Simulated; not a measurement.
# BSi2H2F at 2 levels of theory: results, times and hardware

BSi2H2F (SMILES B=[Si]=[SiH]F) has 6 atoms, and is taken here as neutral and with spin multiplicity 1. A run at the r²SCAN-D4/def2-SVP level (74 basis functions) finished in 1.3 s, on 1 thread of an Intel Xeon Platinum 8488C (Sapphire Rapids).

Neighbour distances include: Si–Si 2.19 Å, Si–F 1.63 Å, B–Si 1.80 Å, Si–H 1.47 Å. Single points, run with an electronic-structure code. Each one ran with 1 thread of an Intel Xeon Platinum 8488C (Sapphire Rapids).

| Method | Basis | Energy (hartree) | HOMO–LUMO gap (eV) | Wall time | Notes |
| --- | --- | --- | --- | --- | --- |
| r²SCAN-D4 | def2-SVP (74 functions) | −704.37558 | 1.82 | 1.3 s | no search from other starts |
| HF | STO-3G (30 functions) | −694.50742 | – | 0.18 s |  |

No ratio is drawn from the two times, since the runs differ in settings.

The r²SCAN-D4/def2-SVP run was launched with `dft run input.yaml --threads 1 --pin off --max-ram 2610MiB --events-out events.jsonl --progress --plain --runs-dir runs`.

Each time is the wall time of a single run on a shared host, where other jobs can slow it. The times of the program are those of a development build of December 2026. Unless noted, its times include a search for a lower state from other starts. Results belong to these settings; their convergence is not shown here.
